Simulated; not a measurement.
C6H7NO: results and run times by method

C6H7NO (SMILES C=Cc1ncc(C)o1) has 15 atoms, and is taken here as neutral and with spin multiplicity 1. A run at the CCSD(T)/def2-SVP level (147 basis functions) finished in 1.8 min, on 2 threads of an Intel Xeon at 2.5 GHz (Skylake/Cascade Lake). Every run below took under five minutes.

Neighbour distances: C–O 1.37 Å, C–N 1.30 to 1.38 Å, C–C 1.34 to 1.48 Å, C–H 1.09 to 1.10 Å. Single points, run with an electronic-structure code. Hardware for each run: 2 threads of an Intel Xeon at 2.5 GHz (Skylake/Cascade Lake).

Method   Basis                       Energy (hartree)  Correlation energy (hartree)  Wall time  Notes
MP2      def2-TZVPP (346 functions)  −362.09004        −1.38989                      43 s       8 frozen orbitals
CCSD(T)  def2-SVP (147 functions)    −361.52437        −1.23144                      1.8 min    8 frozen orbitals

No cost ratio is given, since the runs differ in settings.

Another geometry was used too. Neighbour distances: C–O 1.35 Å, C–N 1.30 to 1.36 Å, C–C 1.33 to 1.48 Å, C–H 1.07 to 1.09 Å. Single point, run with an electronic-structure code. Settings: def2-SVP (147 functions); no search from other starts. r²SCAN-D4 took 5.1 s on 2 threads of an Intel Xeon at 2.5 GHz (Skylake/Cascade Lake). Result: energy −362.32844 hartree, HOMO–LUMO gap 3.70 eV.

The CCSD(T)/def2-SVP run was launched with:
    dft run input.yaml --threads 2 --pin off --max-ram 5220MiB --events-out events.jsonl --progress --plain --runs-dir runs

Each time is the wall time of a single run on a host shared with other jobs, which makes it rough. The times of the program are those of a development build of December 2026. Unless noted, its times include a search for a lower state from other starts. Results belong to these settings; their convergence is not shown here.
